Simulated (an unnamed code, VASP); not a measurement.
# AlBAs2 at 4 levels of theory: results, times and hardware

The system is a crystal of composition AlBAs2. A run at the HSE06 level (8 atoms, 4×4×4 k mesh) finished in 5.0 min in the unnamed code, on 4 threads of an Intel Xeon at 2.5 GHz (Skylake/Cascade Lake).

Cell: 8 atoms, space group I-42d, edges of 6.324 Å, angles of 130.4°, 130.4° and 72.8°, 17.92 Å³ per atom. Single points with forces, stress and bands on a path, run with the unnamed code. Settings: no spin polarisation. Each one ran with 4 threads of an Intel Xeon at 2.5 GHz (Skylake/Cascade Lake).

| Method | Basis | k mesh | Gap (eV) | Pressure (GPa) | Largest force (eV/Å) | Wall time | Notes |
| --- | --- | --- | --- | --- | --- | --- | --- |
| PBE | PAW, 420 eV | 8×8×8 | 0.85 | 1.8 | 0.143 | 25 s | also fields on a grid |
| r²SCAN | PAW, 500 eV | 8×8×8 | 1.14 | 0.0 | 0.001 | 31 s |  |
| HSE06 | PAW, 420 eV | 4×4×4 | 1.46 | −0.5 | 0.117 | 5.0 min |  |
| PBE0 | PAW, 420 eV | 4×4×4 | 2.12 | −0.6 | 0.110 | 5.1 min | also fields on a grid |

No ratio to PBE is drawn for r²SCAN, HSE06 or PBE0, since the runs differ in settings.

Starting cell: 8 atoms, space group I-42d, edges of 6.358 Å, angles of 130.3°, 130.3° and 72.9°, 18.25 Å³ per atom. Relaxation of cell and atoms, computed with VASP 6.6.1. Settings: plane waves to 550 eV with PAW (Al, As, B); a 6×6×6 k mesh; no spin polarisation; r²SCAN. Result: relaxed volume 17.93 Å³/atom, gap 1.14 eV.

The HSE06 run was launched with `dft run input.yaml --threads 4 --pin off --max-ram 6451MiB --backend cpu --events-out ev --progress --plain --runs-dir out`.

Times are wall-clock times, each measured once on a shared host, where other jobs can slow it. The times of the unnamed code are those of a development build of December 2026. Gaps are read on the k mesh, which can miss the band edges. The results hold for the settings shown, and need not be converged.
